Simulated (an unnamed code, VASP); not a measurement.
What PBE and HSE06 cost for Al4Bi3Sb

The system is a crystal of composition Al4Bi3Sb. A run at the HSE06 level (8 atoms, 4×4×2 k mesh) finished in 59 s in the unnamed code, on one NVIDIA H100 GPU and 2 threads of an AMD EPYC 7R13 (Zen 3).

Cell: 8 atoms, space group P-4m2, edges of 4.470, 4.470 and 12.611 Å, angles of 90°, 31.50 Å³ per atom. Single points with forces, stress and bands on a path, run with the unnamed code. Settings: no spin polarisation.

Method  Basis        k mesh  Gap (eV)  Pressure (GPa)  Largest force (eV/Å)  Wall time  Hardware                                            Notes
PBE     PAW, 420 eV  6×6×2   0.09      1.3             0.026                 21 s       2 threads, AMD EPYC 7R13 (Zen 3)
r²SCAN  PAW, 500 eV  6×6×2   0.54      0.0             0.000                 19 s       2 threads, AMD EPYC 7R13 (Zen 3)                    also fields on a grid
HSE06   PAW, 420 eV  4×4×2   0.70      −0.2            0.019                 59 s       1 × NVIDIA H100 + 2 threads, AMD EPYC 7R13 (Zen 3)

No ratio to PBE is drawn for r²SCAN or HSE06, since the runs differ in hardware or settings.

The cell is the same as above. Single points with forces and stress, run with VASP 6.6.1. Settings: no spin polarisation.

Method  Basis                       k mesh  Gap (eV)  Pressure (GPa)  Largest force (eV/Å)  Hardware                                 Notes
PBE     PAW (Al, Bi_d, Sb), 500 eV  6×6×2   0.08      1.3             0.002                 1 MPI rank, Intel Xeon
r²SCAN  PAW (Al, Bi_d, Sb), 550 eV  6×6×2   0.53      −0.1            0.031                 1 MPI rank, Intel Xeon (Emerald Rapids)  also fields on a grid
HSE06   PAW (Al, Bi_d, Sb), 400 eV  4×4×2   0.66      −0.4            0.017                 1 MPI rank, Intel Xeon (Emerald Rapids)

Starting cell: 8 atoms, space group P-4m2, edges of 4.517, 4.517 and 12.734 Å, angles of 90°, 32.48 Å³ per atom. Relaxation of cell and atoms, computed with the unnamed code. Settings: plane waves to 500 eV with PAW; a 6×6×2 k mesh; no spin polarisation. r²SCAN took 65 s on 2 threads of an AMD EPYC 7R13 (Zen 3). Result: relaxed volume 31.50 Å³/atom, gap 0.54 eV.

The r²SCAN (unnamed code, relaxation) run was launched with:
    dft run input.yaml --threads 2 --pin off --max-ram 29491MiB --backend cpu --events-out ev --progress --plain --runs-dir out

Times are wall-clock times, each measured once on a host shared with other jobs, which makes it rough. Other jobs may have used the GPU too. The times of the unnamed code are those of a development build of December 2026. Gaps are read on the k mesh, which can miss the band edges. Results belong to these settings; their convergence is not shown here.
